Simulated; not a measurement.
# C2H3FLi: results and run times by method

C2H3FLi (SMILES [F][LiH]1[CH][CH]1) has 7 atoms, and is taken here as neutral and with spin multiplicity 2. A run at the r²SCAN-D4/def2-SVP level (66 basis functions) took 6.4 s, on 1 thread of an AMD EPYC (Zen 3). Every run below took under ten seconds.

Neighbour distances include: C–C 1.20 Å, Li–F 1.62 Å, Li–C 2.41 Å, C–H 1.05 Å. Single points, run with an electronic-structure code. Settings: unrestricted. Each one ran with 1 thread of an AMD EPYC (Zen 3).
- r²SCAN-D4 (def2-SVP, 66 functions; no search from other starts): 6.4 s; energy −185.00988 hartree
- HF (STO-3G, 23 functions): 3.0 s; energy −181.77149 hartree

No ratio is drawn from the two times, since the runs differ in settings. A busy host probably lengthened the run of HF/STO-3G.

The r²SCAN-D4/def2-SVP run was launched with `dft run input.yaml --threads 1 --pin off --max-ram 2610MiB --events-out events.jsonl --progress --plain --runs-dir runs`.

Each time is the wall time of a single run on a host shared with other jobs, which makes it rough. The program was a development build of December 2026, and later builds may differ in speed. Unless noted, its times include a search for a lower state from other starts. The results hold for the settings shown, and need not be converged.
